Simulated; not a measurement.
# How long does PBE0 take for C4H11BO?

C4H11BO has 17 atoms, and is taken here as neutral and with spin multiplicity 3, which need not be its ground state. A run at the PBE0-D4/def2-TZVP level (252 basis functions) took 21 s, on 2 threads of an AMD EPYC 7R13 (Zen 3). Every run below took under a minute.

Neighbour distances include: C–O 1.46 to 1.47 Å, B–O 1.63 Å, C–C 1.52 to 1.54 Å, C–H 1.11 Å. Single points, run with an electronic-structure code. Settings: def2-TZVP (252 functions); unrestricted; no search from other starts. Each one ran with 2 threads of an AMD EPYC 7R13 (Zen 3).
- PBE-D4 (started from an earlier run): 10 s; energy −258.60492 hartree
- r²SCAN-D4 (started from an earlier run): 20 s; energy −258.77616 hartree
- PBE0-D4: 21 s; energy −258.61727 hartree

No ratio to PBE-D4 is drawn for r²SCAN-D4 or PBE0-D4, because of different settings or a start from an earlier run.

The PBE0-D4 run was launched with `dft run in.yaml --threads 2 --pin off --events-out ev --progress --plain --max-ram 32768MiB --backend cpu`.

Each time is the wall time of a single run on a host shared with other jobs, which makes it rough. The program was a development build of December 2026, and later builds may differ in speed. Results belong to these settings; their convergence is not shown here.
